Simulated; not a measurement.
# Cs4PbSn3Br12 at 3 levels of theory: results, times and hardware

The system is a crystal of composition Cs4PbSn3Br12. A relaxation of cell and atoms at the r²SCAN level (20 atoms, 4×4×4 k mesh) needed 13 min, on 4 threads of an Intel Xeon at 2.7 GHz.

Starting cell: 20 atoms, space group Cmmm, edges of 8.296, 10.161 and 10.161 Å, angles of 109.5°, 90° and 90°, 40.38 Å³ per atom. Relaxations of cell and atoms, run with an electronic-structure code. Further output: fields on a grid. Settings: a 4×4×4 k mesh; no spin polarisation.

| Method | Basis | Relaxed volume (Å³/atom) | Gap (eV) | Wall time | Hardware |
| --- | --- | --- | --- | --- | --- |
| PBE | PAW, 420 eV | 41.53 | 0.90 | 6.3 min | 4 threads, Arm Neoverse V1 |
| PBEsol | PAW, 420 eV | 38.80 | 0.48 | 6.2 min | 4 threads, Intel Xeon at 2.7 GHz |
| r²SCAN | PAW, 500 eV | 40.13 | 0.94 | 13 min | 4 threads, Intel Xeon at 2.7 GHz |

No ratio to PBE is drawn for r²SCAN, since the runs differ in hardware and settings.

The r²SCAN run was launched with `dft run input.yaml --threads 4 --pin off --max-ram 10240MiB --backend cpu --events-out ev --progress --plain --runs-dir out`.

Times are wall-clock times, each measured once on a shared host, where other jobs can slow it. The program was a development build of December 2026, and later builds may differ in speed. Gaps are read on the k mesh, which can miss the band edges. Results belong to these settings; their convergence is not shown here.
